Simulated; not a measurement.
# AlH2Se at 6 levels of theory: results, times and hardware

AlH2Se has 4 atoms, and is taken here as neutral and with spin multiplicity 2. A run at the CCSD(T)/def2-TZVPP level (118 basis functions) finished in 2.3 min, on 4 threads of an Arm Neoverse N1.

Neighbour distances: Al–Se 2.35 Å, Al–H 1.77 Å. No bond of normal length joins AlHSe and H, which come within 1.91 Å. The geometry need not be a minimum. Single points with forces, computed with an electronic-structure code. Settings: def2-TZVPP (118 functions); unrestricted. Each one ran with 4 threads of an Arm Neoverse N1.
- PBE-D4: 3.6 s; energy −2644.66126 hartree, dipole 0.19 D
- r²SCAN-D4: 8.5 s; energy −2645.11962 hartree, dipole 0.19 D
- B3LYP-D4: 6.5 s; energy −2645.22587 hartree, dipole 0.28 D
- PBE0-D4: 7.5 s; energy −2644.75949 hartree, dipole 0.30 D
- ωB97M-V: 28 s; energy −2644.99853 hartree, dipole 0.44 D
- CCSD(T) (14 frozen orbitals): 2.3 min; energy −2643.28335 hartree, correlation energy −0.35894 hartree

No ratio to PBE-D4 is drawn for the higher levels, because of different settings or searches for a lower state.

The CCSD(T) run was launched with `dft run in.yaml --threads 4 --pin off --events-out ev --progress --plain --max-ram 5222MiB`.

Times are wall-clock times, each measured once on a shared host, where other jobs can slow it. The times of the program are those of a development build of December 2026. Unless noted, its times include a search for a lower state from other starts. Results belong to these settings; their convergence is not shown here.
